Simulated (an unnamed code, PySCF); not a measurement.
# How long does CCSD(T) take for BSi3H9?

BSi3H9 (SMILES B[SiH2][SiH2][SiH3]) has 13 atoms, and is taken here as neutral and with spin multiplicity 1. A run at the CCSD(T)/def2-TZVPP level (283 basis functions) finished in 2.2 min in the unnamed code, on 4 threads of an Arm Neoverse V1.

Neighbour distances: Si–Si 2.34 to 2.36 Å, B–Si 1.99 Å, Si–H 1.49 Å, B–H 1.20 Å. Single points, computed with the unnamed code. Each one ran with 4 threads of an Arm Neoverse V1.

| Method | Basis | Energy (hartree) | Correlation energy (hartree) | HOMO–LUMO gap (eV) | Dipole (D) | Wall time | Notes |
| --- | --- | --- | --- | --- | --- | --- | --- |
| PBE-D4 | def2-TZVPP (283 functions) | −898.21943 | – | 3.37 | 0.11 | 3.1 s | also forces |
| r²SCAN-D4 | def2-TZVPP (283 functions) | −898.62229 | – | 3.88 | 0.08 | 5.5 s | also forces |
| B3LYP-D4 | def2-TZVPP (283 functions) | −898.82074 | – | 4.94 | 0.14 | 6.5 s | also forces |
| PBE0-D4 | def2-TZVPP (283 functions) | −898.32185 | – | 5.32 | – | 3.8 s |  |
| ωB97X-V | def2-TZVPP (283 functions) | −898.58364 | – | 9.63 | – | 10 s |  |
| B2PLYP | def2-TZVPP (283 functions) | −898.31900 | – | – | – | 7.0 s | 16 frozen orbitals |
| MP2 | def2-QZVPP (537 functions) | −897.26209 | −0.51694 | – | – | 26 s | 16 frozen orbitals |
| CCSD(T) | def2-TZVPP (283 functions) | −897.30222 | −0.58496 | – | – | 2.2 min | 16 frozen orbitals |

With matching settings and hardware, r²SCAN-D4/def2-TZVPP took about 1.8 times as long as PBE-D4/def2-TZVPP, and B3LYP-D4/def2-TZVPP about 2.1 times. No ratio to PBE-D4/def2-TZVPP is drawn for the other higher levels, since the runs differ in settings.

Another geometry was used too. Neighbour distances: Si–Si 2.34 to 2.36 Å, B–Si 1.99 Å, Si–H 1.50 Å, B–H 1.21 Å. NMR calculations, run with PySCF 2.14.0 (with in-house routines). Settings: pcSseg-2 (291 functions); density fitting. Each run used 1 thread of an Arm Neoverse V1.

| Method | Mean H shielding (ppm) | HOMO–LUMO gap (eV) |
| --- | --- | --- |
| PBE | 25.83 | 3.36 |
| PBE0 | 26.03 | 5.31 |

The CCSD(T)/def2-TZVPP run was launched with `dft run in.yaml --threads 4 --pin off --events-out ev --progress --plain --max-ram 10444MiB`.

Times are wall-clock times, each measured once on a host shared with other jobs, which makes it rough. The times of the unnamed code are those of a development build of December 2026. Unless noted, its times include a search for a lower state from other starts. Results belong to these settings; their convergence is not shown here.
